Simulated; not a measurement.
# CH8BFSi2 at 12 levels of theory: results, times and hardware

CH8BFSi2 (SMILES CB[SiH2][SiH2]F) has 13 atoms, and is taken here as neutral and with spin multiplicity 1. A run at the CCSD(T)/def2-TZVPP level (289 basis functions) needed 4.1 min, on 4 threads of an Arm Neoverse V2. Every run below took under five minutes.

Neighbour distances include: Si–Si 2.35 Å, Si–F 1.61 Å, B–Si 2.01 Å, B–C 1.55 Å. Single points, computed with an electronic-structure code. Hardware for each run: 4 threads of an Arm Neoverse V2.

| Method | Basis | Energy (hartree) | Correlation energy (hartree) | HOMO–LUMO gap (eV) | Dipole (D) | Wall time | Notes |
| --- | --- | --- | --- | --- | --- | --- | --- |
| LDA | def2-TZVPP (289 functions) | −743.04502 | – | 3.37 | – | 1.4 s |  |
| revPBE-D4 | def2-TZVPP (289 functions) | −746.56700 | – | 3.59 | – | 2.4 s |  |
| B97M-V | def2-TZVPP (289 functions) | −746.55050 | – | 4.04 | – | 12 s |  |
| r²SCAN-D4 | def2-TZVPP (289 functions) | −746.58093 | – | 4.04 | 2.24 | 6.0 s | also forces |
| HF | cc-pVTZ-DK (270 functions) | −745.95186 | – | – | 2.50 | 4.0 s | also forces |
| HSE06-D4 | def2-TZVPP (289 functions) | −746.27284 | – | 4.80 | – | 4.0 s |  |
| PBE0-D4 | def2-TZVPP (289 functions) | −746.29577 | – | 5.57 | – | 3.7 s |  |
| ωB97X-V | def2-TZVPP (289 functions) | −746.57802 | – | 9.97 | – | 9.5 s |  |
| B2PLYP | def2-TZVPP (289 functions) | −746.35237 | – | – | – | 6.5 s | 13 frozen orbitals |
| MP2 | def2-QZVPP (551 functions) | −745.50539 | −0.83345 | – | – | 28 s | 13 frozen orbitals |
| RPA@PBE | def2-TZVPP (289 functions) | −745.93913 | −1.36071 | – | – | 7.0 s | 13 frozen orbitals |
| CCSD(T) | def2-TZVPP (289 functions) | −745.51175 | −0.86585 | – | – | 4.1 min | 13 frozen orbitals |

On like hardware and at like settings, B2PLYP/def2-TZVPP took about 4.5 times as long as LDA/def2-TZVPP, RPA@PBE/def2-TZVPP about 4.8 times and CCSD(T)/def2-TZVPP about 170 times. No ratio to LDA/def2-TZVPP is drawn for r²SCAN-D4/def2-TZVPP or MP2/def2-QZVPP, since the runs differ in settings.

The CCSD(T)/def2-TZVPP run was launched with `dft run in.yaml --threads 4 --pin off --events-out ev --progress --plain --max-ram 10444MiB`.

Times are wall-clock times, each measured once on a shared host, where other jobs can slow it. The program was a development build of December 2026, and later builds may differ in speed. Unless noted, its times include a search for a lower state from other starts. Results belong to these settings; their convergence is not shown here.
